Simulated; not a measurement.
# What PBE and B2PLYP cost for Cu4

Cu4 has 4 atoms, and is taken here as neutral and with spin multiplicity 5, which need not be its ground state. A run at the B2PLYP/def2-TZVP level (180 basis functions) finished in 46 s, on 4 threads of an Arm Neoverse V2, building on an earlier run. Every run below took under five minutes.

Neighbour distances: Cu–Cu 2.38 to 2.43 Å. Single points, run with an electronic-structure code. Settings: unrestricted; no search from other starts. Hardware for each run: 4 threads of an Arm Neoverse V2.

| Method | Basis | Energy (hartree) | Wall time | Notes |
| --- | --- | --- | --- | --- |
| LDA | def2-TZVP (180 functions) | −6551.04417 | 5.5 s | started from an earlier run |
| PBE-D4 | def2-TZVP (180 functions) | −6561.11111 | 9.5 s | started from an earlier run |
| r²SCAN-D4 | def2-TZVP (180 functions) | −6562.01737 | 24 s | started from an earlier run |
| HF | STO-3G (72 functions) | −6482.16731 | 9.5 s |  |
| PBE0-D4 | def2-TZVP (180 functions) | −6561.04963 | 2.2 min | started from an earlier run |
| B2PLYP | def2-TZVP (180 functions) | −6560.78177 | 46 s | 36 frozen orbitals; started from an earlier run |

No ratio to PBE-D4/def2-TZVP is drawn for r²SCAN-D4/def2-TZVP, PBE0-D4/def2-TZVP or B2PLYP/def2-TZVP, because of a start from an earlier run. ⟨S²⟩ of the unrestricted determinant reaches 10.07, against 6.00 for a pure spin state.

The B2PLYP/def2-TZVP run was launched with `dft run in.yaml --threads 4 --pin off --events-out ev --progress --plain --max-ram 4787MiB`.

Times are wall-clock times, each measured once on a shared host, where other jobs can slow it. The times of the program are those of a development build of December 2026. The results hold for the settings shown, and need not be converged.
